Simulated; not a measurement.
# AlGeSiH6F: results and run times by method

AlGeSiH6F has 10 atoms, and is taken here as neutral and with spin multiplicity 1. A run at the r²SCAN-D4/def2-SVP level (112 basis functions) needed 1.3 s, on 2 threads of an Intel Xeon 6975P-C (Granite Rapids). Every run below took under ten seconds.

Neighbour distances include: Ge–Si 2.67 Å, Al–Ge 2.62 Å, Ge–F 1.83 Å, Al–Si 2.59 Å. Single points, computed with an electronic-structure code. Each run used 2 threads of an Intel Xeon 6975P-C (Granite Rapids).

| Method | Basis | Energy (hartree) | HOMO–LUMO gap (eV) | Wall time | Notes |
| --- | --- | --- | --- | --- | --- |
| r²SCAN-D4 | def2-SVP (112 functions) | −2711.73911 | 3.80 | 1.3 s | no search from other starts |
| HF | STO-3G (47 functions) | −2677.77156 | – | 0.20 s |  |

No ratio is drawn from the two times, since the runs differ in settings.

The r²SCAN-D4/def2-SVP run was launched with `dft run input.yaml --threads 2 --pin off --max-ram 4350MiB --events-out events.jsonl --progress --plain --runs-dir runs`.

Times are wall-clock times, each measured once on a shared host, where other jobs can slow it. The times of the program are those of a development build of December 2026. Unless noted, its times include a search for a lower state from other starts. The results hold for the settings shown, and need not be converged.
